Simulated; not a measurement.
# What PBE and CCSD(T) cost for InH2OCl

InH2OCl has 5 atoms, and is taken here as neutral and with spin multiplicity 1. A run at the CCSD(T)/def2-TZVPP level (151 basis functions) took 36 s, on 2 threads of an Arm Neoverse V2. Every run below took under a minute.

Neighbour distances: In–O 2.03 Å, Cl–H 1.28 Å, O–H 0.96 Å. No bond of normal length joins InHO and HCl, which come within 3.16 Å. Single points, computed with an electronic-structure code. Settings: def2-TZVPP (151 functions); core potential. Each one ran with 2 threads of an Arm Neoverse V2.

| Method | Energy (hartree) | Correlation energy (hartree) | HOMO–LUMO gap (eV) | Wall time | Notes |
| --- | --- | --- | --- | --- | --- |
| PBE-D4 | −726.59515 | – | – | 1.6 s |  |
| r²SCAN-D4 | −726.85707 | – | – | 3.7 s |  |
| B3LYP-D4 | −726.95145 | – | – | 2.5 s |  |
| PBE0-D4 | −726.62299 | – | 5.42 | 2.3 s |  |
| ωB97M-V | −726.75298 | – | – | 7.5 s |  |
| CCSD(T) | −725.59142 | −0.76551 | – | 36 s | 10 frozen orbitals |

At the same numerical settings on the same kind of machine, r²SCAN-D4 took about 2.3 times as long as PBE-D4, ωB97M-V about 4.7 times and CCSD(T) about 22 times.

The CCSD(T) run was launched with `dft run in.yaml --threads 2 --pin off --events-out ev --progress --plain --max-ram 4352MiB`.

Each time is the wall time of a single run on a host shared with other jobs, which makes it rough. The times of the program are those of a development build of December 2026. Unless noted, its times include a search for a lower state from other starts. Results belong to these settings; their convergence is not shown here.
